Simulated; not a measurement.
# What r²SCAN and PBE0 cost for CH4GaN

CH4GaN (SMILES C[NH][Ga]) has 7 atoms, and is taken here as neutral and with spin multiplicity 3, which need not be its ground state. A run at the PBE0/def2-TZVPD level (164 basis functions) needed 29 s, on 1 thread of an Intel Xeon at 2.5 GHz (Skylake/Cascade Lake). Every run below took under a minute.

Neighbour distances: Ga–N 1.90 Å, C–N 1.46 Å, N–H 1.02 Å, C–H 1.10 Å. Single point, computed with an electronic-structure code. Settings: def2-TZVPD (164 functions); unrestricted. PBE0 took 29 s on 1 thread of an Intel Xeon at 2.5 GHz (Skylake/Cascade Lake). Result: energy −2019.68442 hartree.

Another geometry was used too. Neighbour distances: Ga–N 1.90 Å, C–N 1.46 Å, N–H 1.02 Å, C–H 1.09 to 1.10 Å. Single point, run with an electronic-structure code. Settings: def2-SVP (80 functions); unrestricted; no search from other starts. r²SCAN-D4 took 6.6 s on 1 thread of an Intel Xeon at 2.5 GHz (Skylake/Cascade Lake). Result: energy −2019.63105 hartree.

The PBE0/def2-TZVPD run was launched with `dft run input.yaml --threads 1 --pin off --max-ram 2610MiB --events-out events.jsonl --progress --plain --runs-dir runs`.

Times are wall-clock times, each measured once on a shared host, where other jobs can slow it. The program was a development build of December 2026, and later builds may differ in speed. Unless noted, its times include a search for a lower state from other starts. Results belong to these settings; their convergence is not shown here.
